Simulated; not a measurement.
# CaZr7O15: results and run times by method

The system is a supercell of composition CaZr7O15 with a charge of +1 per cell. A run at the HSE06 level (23 atoms, 1×1×1 shifted k mesh) finished in 43 s, on 8 threads of an Arm Neoverse V1, building on an earlier run. Every run below took under a minute.

Cell: 23 atoms, edges of 7.358 Å, angles of 121°, 121° and 88.2°, 12.05 Å³ per atom. Single points with forces, computed with an electronic-structure code. Settings: a 1×1×1 shifted k mesh; spin-polarised; total moment held. Each one ran with 8 threads of an Arm Neoverse V1.
- PBE (plane waves to 550 eV with PAW (an earlier set)): 6.3 s; gap 0.24 eV, largest force 0.017 eV/Å, net moment 1.00 μB
- r²SCAN (plane waves to 500 eV with PAW (an earlier set)): 10 s; gap 0.40 eV, largest force 0.184 eV/Å, net moment 1.00 μB
- HSE06 (plane waves to 420 eV with PAW (an earlier set); started from an earlier run; also populations, field gradients and analysis of states): 43 s; gap 1.28 eV, largest force 0.536 eV/Å, net moment 1.00 μB

No ratio to PBE is drawn for r²SCAN or HSE06, since the runs differ in settings. At one k point in this cell, the results of HSE06 may be off.

The HSE06 run was launched with `dft run input.yaml --threads 8 --pin off --max-ram 18841MiB --backend cpu --events-out ev --progress --plain --runs-dir out`.

Times are wall-clock times, each measured once on a shared host, where other jobs can slow it. The program was a development build of December 2026, and later builds may differ in speed. With spin, its times can include a search for a lower state. Gaps lie between the cell's highest filled and lowest empty level on the k mesh. The 1×1×1 mesh is coarse, and a denser one would cost more. The results hold for the settings shown, and need not be converged.
